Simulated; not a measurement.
# How long does HSE06 take for Mg63SiO64?

The system is a supercell of composition Mg63SiO64 with a charge of +2 per cell. A run at the HSE06 level (128 atoms, 1×1×1 k mesh) finished in 48 s, on one NVIDIA H100 GPU and 5 threads of an AMD EPYC 7R13 (Zen 3), building on an earlier run. Every run below took under a minute.

Cell: 128 atoms, edges of 12.033 Å, angles of 60°, 9.63 Å³ per atom. Single points with forces, run with an electronic-structure code. Settings: no spin polarisation. Each run used one NVIDIA H100 GPU and 5 threads of an AMD EPYC 7R13 (Zen 3).

| Method | Basis | k mesh | Gap (eV) | Largest force (eV/Å) | Wall time | Notes |
| --- | --- | --- | --- | --- | --- | --- |
| PBE | PAW (an earlier set), 420 eV | 2×2×2 shifted | 4.61 | 0.023 | 34 s | started from an earlier run; also populations and analysis of states |
| r²SCAN | PAW (an earlier set), 500 eV | 1×1×1 | 5.18 | 0.177 | 9.3 s |  |
| HSE06 | PAW (an earlier set), 420 eV | 1×1×1 | 6.03 | 0.283 | 48 s | started from an earlier run; also populations and analysis of states |

No ratio to PBE is drawn for r²SCAN or HSE06, since the runs differ in settings.

Each time is the wall time of a single run on a host shared with other jobs, which makes it rough. Other jobs may have used the GPU too. The program was a development build of December 2026, and later builds may differ in speed. Gaps lie between the cell's highest filled and lowest empty level on the k mesh. Results belong to these settings; their convergence is not shown here.
